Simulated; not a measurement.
# The cost of calculations on Ag2

Ag2 has 2 atoms, and is taken here with a charge of −1 and with spin multiplicity 2. A run at the B2PLYP/def2-TZVPPD level (112 basis functions) needed 5.0 s, on 4 threads of an Intel Xeon at 2.5 GHz (Skylake/Cascade Lake). Every run below took under ten seconds.

Neighbour distances: Ag–Ag 2.71 Å. Single points, run with an electronic-structure code. Settings: unrestricted; core potential. Each one ran with 4 threads of an Intel Xeon at 2.5 GHz (Skylake/Cascade Lake).

| Method | Basis | Energy (hartree) | Wall time | Notes |
| --- | --- | --- | --- | --- |
| LDA | def2-TZVPPD (112 functions) | −293.53395 | 1.1 s |  |
| PBE-D4 | def2-TZVPPD (112 functions) | −294.07102 | 1.9 s |  |
| r²SCAN-D4 | def2-TZVPPD (112 functions) | −294.13540 | 3.6 s |  |
| B3LYP-D4 | def2-TZVPPD (112 functions) | −294.15498 | 2.2 s |  |
| PBE0-D4 | def2-SVPD (68 functions) | −293.94955 | 2.4 s |  |
| ωB97M-V | def2-TZVPPD (112 functions) | −293.88517 | 7.9 s |  |
| B2PLYP | def2-TZVPPD (112 functions) | −293.86375 | 5.0 s | no frozen orbitals |

No ratio to PBE-D4/def2-TZVPPD is drawn for the higher levels, because of different settings or searches for a lower state.

The B2PLYP/def2-TZVPPD run was launched with `dft run input.yaml --threads 4 --pin off --max-ram 10240MiB --backend cpu --events-out ev --progress --plain --runs-dir out`.

Each time is the wall time of a single run on a host shared with other jobs, which makes it rough. The program was a development build of December 2026, and later builds may differ in speed. Unless noted, its times include a search for a lower state from other starts. Results belong to these settings; their convergence is not shown here.
